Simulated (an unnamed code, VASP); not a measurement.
# The cost of calculations on TlSnBr5

The system is a crystal of composition TlSnBr5. A relaxation of cell and atoms at the r²SCAN+rVV10 level (7 atoms, 6×6×6 k mesh) took 1.7 min in the unnamed code, on 4 threads of an Arm Neoverse V1.

Starting cell: 7 atoms, space group Immm, edges of 7.536 Å, angles of 138.2°, 109.1° and 85.8°, 37.06 Å³ per atom. Relaxation of cell and atoms, run with the unnamed code. Further output: fields on a grid. Settings: plane waves to 500 eV with PAW; a 6×6×6 k mesh; no spin polarisation. r²SCAN+rVV10 took 1.7 min on 4 threads of an Arm Neoverse V1. Result: relaxed volume 37.26 Å³/atom, no gap.

The cell is the same as at the start above. Single point with forces and stress, computed with VASP 6.6.1. Settings: plane waves to 520 eV with PAW (Br, Sn_d, Tl_d); a 6×6×6 k mesh; no spin polarisation; PBEsol. Result: no gap, pressure 0.0 GPa, largest force 0.006 eV/Å.

The r²SCAN+rVV10 run was launched with `dft run input.yaml --threads 4 --pin off --max-ram 4608MiB --backend cpu --events-out ev --progress --plain --runs-dir out`.

Times are wall-clock times, each measured once on a host shared with other jobs, which makes it rough. The unnamed code was a development build of December 2026, and later builds may differ in speed. Results belong to these settings; their convergence is not shown here.
